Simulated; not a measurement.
The cost of calculations on CH4OSi2

CH4OSi2 (SMILES OC1=[SiH][SiH2]1) has 8 atoms, and is taken here as neutral and with spin multiplicity 1. A run at the CCSD(T)/def2-TZVPP level (202 basis functions) finished in 67 s, on 2 threads of an Arm Neoverse V1. Every run below took under five minutes.

Neighbour distances include: Si–Si 2.21 Å, Si–C 1.74 to 1.87 Å, C–O 1.34 Å, Si–H 1.49 Å. Single points, computed with an electronic-structure code. Settings: def2-TZVPP (202 functions). Each run used 2 threads of an Arm Neoverse V1.

Method     Energy (hartree)  Correlation energy (hartree)  HOMO–LUMO gap (eV)  Wall time  Notes
PBE-D4     −694.26852        –                             –                   2.4 s
r²SCAN-D4  −694.57375        –                             –                   5.5 s
B3LYP-D4   −694.73469        –                             –                   3.3 s
PBE0-D4    −694.31823        –                             4.71                3.5 s
ωB97M-V    −694.59548        –                             –                   11 s
CCSD(T)    −693.56996        −0.70173                      –                   67 s       12 frozen orbitals

At the same numerical settings on the same kind of machine, r²SCAN-D4 took about 2.3 times as long as PBE-D4, ωB97M-V about 4.6 times and CCSD(T) about 28 times.

The CCSD(T) run was launched with:
    dft run in.yaml --threads 2 --pin off --events-out ev --progress --plain --max-ram 4352MiB

Times are wall-clock times, each measured once on a host shared with other jobs, which makes it rough. The times of the program are those of a development build of December 2026. Unless noted, its times include a search for a lower state from other starts. The results hold for the settings shown, and need not be converged.
